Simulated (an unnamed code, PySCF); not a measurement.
AlSiNH5Cl3 at 14 levels of theory: results, times and hardware

AlSiNH5Cl3 (SMILES [SiH3][NH2+][Al-]([Cl])([Cl])[Cl]) has 11 atoms, and is taken here as neutral and with spin multiplicity 1. A run at the CCSD(T)/def2-TZVPP level (311 basis functions) finished in 5.0 min in the unnamed code, on 4 threads of an Intel Xeon Platinum 8259CL (Cascade Lake).

Neighbour distances include: Al–Cl 2.11 to 2.12 Å, Si–N 1.81 Å, Al–N 2.00 Å, Si–H 1.47 to 1.48 Å. Single points, run with the unnamed code. Each run used 4 threads of an Intel Xeon Platinum 8259CL (Cascade Lake).

Method      Basis                       Energy (hartree)  Correlation energy (hartree)  HOMO–LUMO gap (eV)  Dipole (D)  Wall time  Notes
BLYP-D4     def2-TZVPP (311 functions)  −1970.63206       –                             5.21                –           3.2 s
revPBE-D4   def2-TZVPP (311 functions)  −1970.28118       –                             5.35                –           3.4 s
B97M-V      def2-TZVPP (311 functions)  −1970.15382       –                             5.87                –           12 s
r²SCAN-D4   def2-TZVPP (311 functions)  −1970.48195       –                             6.08                6.05        7.0 s      also forces
HSE06-D4    def2-TZVPP (311 functions)  −1969.86371       –                             6.75                –           7.5 s
PBE0-D4     def2-TZVPP (311 functions)  −1969.90328       –                             7.52                –           7.5 s
r²SCANh-D4  def2-TZVPP (311 functions)  −1970.47320       –                             6.86                –           9.5 s
B2PLYP      def2-TZVPP (311 functions)  −1969.97981       –                             –                   –           11 s       26 frozen orbitals
MP2         def2-QZVPP (557 functions)  −1968.23116       −1.08251                      –                   –           38 s       26 frozen orbitals
RPA@PBE     def2-TZVPP (311 functions)  −1968.68057       −1.66379                      –                   –           7.5 s      26 frozen orbitals
CCSD(T)     def2-TZVPP (311 functions)  −1968.20033       −1.10899                      –                   –           5.0 min    26 frozen orbitals

With matching settings and hardware, B2PLYP/def2-TZVPP took about 3.3 times as long as BLYP-D4/def2-TZVPP, RPA@PBE/def2-TZVPP about 2.3 times and CCSD(T)/def2-TZVPP about 94 times. No ratio to BLYP-D4/def2-TZVPP is drawn for r²SCAN-D4/def2-TZVPP or MP2/def2-QZVPP, since the runs differ in settings.

Neighbour distances include: Al–Cl 2.11 to 2.12 Å, Si–N 1.81 Å, Al–N 2.00 Å, Si–H 1.47 to 1.48 Å. Single points, computed with PySCF 2.14.0. Settings: density fitting. Each run used 2 threads of an AMD EPYC 7R43 (Zen 3).

Method     Basis                       Energy (hartree)  Correlation energy (hartree)  HOMO–LUMO gap (eV)  Dipole (D)  Notes
PBE-D4     def2-TZVPP (311 functions)  −1969.72813       –                             5.29                5.88
r²SCAN-D4  def2-TZVPP (311 functions)  −1970.48226       –                             6.07                6.05
ωB97M-V    def2-TZVPP (311 functions)  −1970.52272       –                             11.37               6.09
PBE-QIDH   def2-TZVPP (311 functions)  −1969.47226       –                             –                   –           26 frozen orbitals
MP2        def2-TZVPP (311 functions)  −1968.08131       −0.99013                      –                   –           26 frozen orbitals
CCSD(T)    def2-SVP (129 functions)    −1967.18893       −0.82196                      –                   –           26 frozen orbitals

The CCSD(T)/def2-TZVPP run was launched with:
    dft run in.yaml --threads 4 --pin off --events-out ev --progress --plain --max-ram 11315MiB

Each time is the wall time of a single run on a host shared with other jobs, which makes it rough. The unnamed code was a development build of December 2026, and later builds may differ in speed. Unless noted, its times include a search for a lower state from other starts. The results hold for the settings shown, and need not be converged.
